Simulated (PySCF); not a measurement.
# C6H3Cl2F: results and run times by method

C6H3Cl2F (SMILES C#CC#CC(F)C(Cl)Cl) has 12 atoms, and is taken here as neutral and with spin multiplicity 1. An NMR calculation at the PBE0/pcSseg-1 level (182 basis functions) needed 21 s in PySCF, on 1 thread of an Arm Neoverse V2. Every run below took under a minute.

Neighbour distances: C–Cl 1.77 to 1.78 Å, C–F 1.38 Å, C–C 1.20 to 1.53 Å, C–H 1.05 to 1.10 Å. NMR calculations, run with PySCF 2.14.0 (with in-house routines). Settings: pcSseg-1 (182 functions); density fitting. Each run used 1 thread of an Arm Neoverse V2.
- revPBE: 30 s; mean C shielding 103.3 ppm, mean H shielding 27.47 ppm, HOMO–LUMO gap 4.42 eV
- PBE0 (also field gradients): 21 s; mean C shielding 106.0 ppm, mean H shielding 27.46 ppm, HOMO–LUMO gap 6.43 eV

No cost ratio is given, since the runs differ in settings.

Times are wall-clock times, each measured once on a shared host, where other jobs can slow it. Results belong to these settings; their convergence is not shown here.
